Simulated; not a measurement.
# What PBEsol and HSE06 cost for Sr8MgTi7O24

The system is a supercell of composition Sr8MgTi7O24. A run at the HSE06 level (40 atoms, 1×1×1 shifted k mesh) needed 2.0 min, on 7 threads of an Arm Neoverse V2. Every run below took under five minutes.

Cell: 40 atoms, edges of 7.783 Å, angles of 90°, 11.79 Å³ per atom. Single point with forces, populations and analysis of states, computed with an electronic-structure code. Settings: plane waves to 420 eV with PAW; a 1×1×1 shifted k mesh; no spin polarisation; symmetry off. HSE06 took 2.0 min on 7 threads of an Arm Neoverse V2. Result: gap 0.45 eV, largest force 0.134 eV/Å.

At one k point in this cell, the results of HSE06 may be off.

Starting cell: 40 atoms, edges of 7.783 Å, angles of 90°, 11.79 Å³ per atom. Its atoms' positions may differ from those above. Relaxation of the atoms, computed with an electronic-structure code. Further output: populations. Settings: plane waves to 420 eV with PAW; a 1×1×1 shifted k mesh; no spin polarisation; symmetry off. PBEsol took 36 s on 7 threads of an Arm Neoverse V2. Result: gap 0.06 eV.

The HSE06 run was launched with `dft run in.yaml --threads 7 --pin off --max-ram 13300MiB --runs-dir r --events-out ev --progress --plain`.

Times are wall-clock times, each measured once on a host shared with other jobs, which makes it rough. The times of the program are those of a development build of December 2026. Gaps lie between the cell's highest filled and lowest empty level on the k mesh. The 1×1×1 mesh is coarse, and a denser one would cost more. The results hold for the settings shown, and need not be converged.
